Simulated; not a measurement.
# What PBE and PBE0 cost for Cu2H2O2

Cu2H2O2 has 6 atoms, and is taken here with a charge of +1 and with spin multiplicity 2. A run at the PBE0-D4/def2-TZVP level (164 basis functions) took 22 s, on 2 threads of an Arm Neoverse V2, building on an earlier run. Every run below took under a minute.

Neighbour distances: Cu–Cu 2.26 Å, Cu–O 1.99 Å, O–H 0.98 Å. Single points, computed with an electronic-structure code. Settings: def2-TZVP (164 functions); unrestricted; no search from other starts; started from an earlier run. Hardware for each run: 2 threads of an Arm Neoverse V2.
- PBE-D4: 7.0 s; energy −3431.88390 hartree
- r²SCAN-D4: 20 s; energy −3432.42536 hartree
- PBE0-D4: 22 s; energy −3431.85713 hartree

No ratio to PBE-D4 is drawn for r²SCAN-D4 or PBE0-D4, because of a start from an earlier run.

The PBE0-D4 run was launched with `dft run in.yaml --threads 2 --pin off --events-out ev --progress --plain --max-ram 4352MiB`.

Times are wall-clock times, each measured once on a shared host, where other jobs can slow it. The times of the program are those of a development build of December 2026. The results hold for the settings shown, and need not be converged.
